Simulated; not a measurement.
Timings for CH5O2Y: HF and r²SCAN

CH5O2Y has 9 atoms, and is taken here as neutral and with spin multiplicity 1. A run at the r²SCAN-D4/def2-SVP level (98 basis functions) took 2.5 s, on 2 threads of an Arm Neoverse V1. Every run below took under ten seconds.

Neighbour distances include: Y–O 2.38 to 2.72 Å, Y–C 2.40 Å, Y–H 2.56 to 2.75 Å, O–H 0.96 to 1.03 Å. Single points, computed with an electronic-structure code. Each run used 2 threads of an Arm Neoverse V1.

Method     Basis                    Energy (hartree)  HOMO–LUMO gap (eV)  Wall time  Notes
r²SCAN-D4  def2-SVP (98 functions)  −229.57459        1.05                2.5 s      no search from other starts; core potential
HF         STO-3G (47 functions)    −3485.30618       –                   0.44 s

No cost ratio is given, since the runs differ in settings.

The r²SCAN-D4/def2-SVP run was launched with:
    dft run input.yaml --threads 2 --pin off --max-ram 5220MiB --events-out events.jsonl --progress --plain --runs-dir runs

Times are wall-clock times, each measured once on a host shared with other jobs, which makes it rough. The program was a development build of December 2026, and later builds may differ in speed. Unless noted, its times include a search for a lower state from other starts. Results belong to these settings; their convergence is not shown here.
